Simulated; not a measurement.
# The cost of calculations on V2Al

The system is a crystal of composition V2Al. A run at the r²SCAN level (3 atoms, 16×16×16 k mesh) finished in 2.1 min, on 1 thread of an Arm Neoverse V1. Every run below took under five minutes.

Cell: 3 atoms, space group Fmmm, edges of 6.652, 6.517 and 2.607 Å, angles of 81.5°, 75.7° and 22.8°, 13.83 Å³ per atom. Single points with forces and stress, computed with an electronic-structure code. Settings: no spin polarisation.

| Method | Basis | k mesh | Gap (eV) | Pressure (GPa) | Largest force (eV/Å) | Wall time | Hardware | Notes |
| --- | --- | --- | --- | --- | --- | --- | --- | --- |
| PBE | all-electron LAPW | 12×12×12 | none | 2.3 | 0.029 | 64 s | 1 thread, Arm Neoverse V2 | also populations |
| r²SCAN | PAW, 500 eV | 16×16×16 | none | −0.2 | 0.016 | 2.1 min | 1 thread, Arm Neoverse V1 | also analysis of states |

No cost ratio is given, since the runs differ in hardware and settings.

The r²SCAN run was launched with `dft run input.yaml --threads 1 --pin off --max-ram 3072MiB --backend cpu --events-out ev --progress --plain --runs-dir out`.

Times are wall-clock times, each measured once on a shared host, where other jobs can slow it. The program was a development build of December 2026, and later builds may differ in speed. The results hold for the settings shown, and need not be converged.
